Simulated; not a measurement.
Timings for Sc2ZnS4: PBE, HSE06 and more

The system is a crystal of composition Sc2ZnS4. A run at the HSE06 level (14 atoms, 4×4×4 k mesh) needed 3.4 min, on one NVIDIA H100 GPU and 2 threads of an AMD EPYC 7R13 (Zen 3). Every run below took under five minutes.

Cell: 14 atoms, space group Fd-3m, edges of 7.419 Å, angles of 60°, 20.62 Å³ per atom. Single points with forces, stress and bands on a path, computed with an electronic-structure code. Settings: a 4×4×4 k mesh; no spin polarisation. Each one ran with one NVIDIA H100 GPU and 2 threads of an AMD EPYC 7R13 (Zen 3).

Method  Basis        Gap (eV)  Pressure (GPa)  Largest force (eV/Å)  Wall time
PBE     PAW, 420 eV  0.54      1.0             0.072                 19 s
r²SCAN  PAW, 500 eV  0.93      0.0             0.000                 18 s
HSE06   PAW, 420 eV  1.57      0.2             0.180                 3.4 min
PBE0    PAW, 420 eV  2.24      0.1             0.172                 2.9 min

No ratio to PBE is drawn for r²SCAN, HSE06 or PBE0, since the runs differ in settings. The gap is 1.03 eV wider with HSE06 than with PBE.

Starting cell: 14 atoms, space group Fd-3m, edges of 7.453 Å, angles of 60°, 20.91 Å³ per atom. Relaxations of cell and atoms, run with an electronic-structure code. Settings: no spin polarisation.

Method      Basis        k mesh  Relaxed volume (Å³/atom)  Gap (eV)  Wall time  Hardware
PBE-D3(BJ)  PAW, 420 eV  6×6×6   20.16                     0.50      43 s       4 threads, Arm Neoverse V1
r²SCAN      PAW, 500 eV  4×4×4   20.62                     0.93      31 s       1 × NVIDIA H100 + 2 threads, AMD EPYC 7R13 (Zen 3)

No ratio is drawn from the two times, since the runs differ in hardware and settings.

Each time is the wall time of a single run on a host shared with other jobs, which makes it rough. Other jobs may have used the GPU too. The program was a development build of December 2026, and later builds may differ in speed. Gaps are read on the k mesh, which can miss the band edges. The results hold for the settings shown, and need not be converged.
